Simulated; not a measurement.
# The cost of calculations on Hg2CdO3

The system is a crystal of composition Hg2CdO3. A run at the HSE06 level (6 atoms, 8×8×4 k mesh) took 18 min, on 4 threads of an Intel Xeon Platinum 8259CL (Cascade Lake).

Cell: 6 atoms, space group C2, edges of 3.571, 3.571 and 9.336 Å, angles of 100.4°, 100.4° and 60.3°, 16.86 Å³ per atom. Single points with forces and stress, run with an electronic-structure code. Settings: plane waves to 420 eV with PAW; no spin polarisation. Each one ran with 4 threads of an Intel Xeon Platinum 8259CL (Cascade Lake).

| Method | k mesh | Gap (eV) | Pressure (GPa) | Largest force (eV/Å) | Wall time | Notes |
| --- | --- | --- | --- | --- | --- | --- |
| PBE | 6×6×2 | 0.87 | 0.0 | 0.003 | 2.4 s |  |
| HSE06 | 8×8×4 | 2.10 | −3.8 | 0.435 | 18 min | also bands on a path, DOS, populations and fields on a grid |

No cost ratio is given, since the runs differ in settings.

The HSE06 run was launched with `dft run input.yaml --threads 4 --pin off --max-ram 8192MiB --backend cpu --events-out ev --progress --plain --runs-dir out`.

Times are wall-clock times, each measured once on a shared host, where other jobs can slow it. The program was a development build of December 2026, and later builds may differ in speed. Gaps are read on the k mesh, which can miss the band edges. Results belong to these settings; their convergence is not shown here.
